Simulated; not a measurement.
# How long does r²SCAN take for C2H4I2?

C2H4I2 (SMILES C=CI.I) has 8 atoms, and is taken here as neutral and with spin multiplicity 1. A run at the r²SCAN-D4/def2-SVP level (100 basis functions) finished in 2.1 s, on 2 threads of an Arm Neoverse V1. Every run below took under ten seconds.

Neighbour distances: C–I 2.11 Å, C–C 1.31 Å, I–H 1.57 Å, C–H 1.08 Å. No bond of normal length joins C2H3I and HI, which come within 3.31 Å. Single points, run with an electronic-structure code. Each run used 2 threads of an Arm Neoverse V1.
- r²SCAN-D4 (def2-SVP, 100 functions; no search from other starts; core potential): 2.1 s; energy −674.09954 hartree
- HF (STO-3G, 68 functions): 1.1 s; energy −13778.44823 hartree

No cost ratio is given, since the runs differ in settings.

The r²SCAN-D4/def2-SVP run was launched with `dft run input.yaml --threads 2 --pin off --max-ram 4350MiB --events-out events.jsonl --progress --plain --runs-dir runs`.

Times are wall-clock times, each measured once on a host shared with other jobs, which makes it rough. The times of the program are those of a development build of December 2026. Unless noted, its times include a search for a lower state from other starts. Results belong to these settings; their convergence is not shown here.
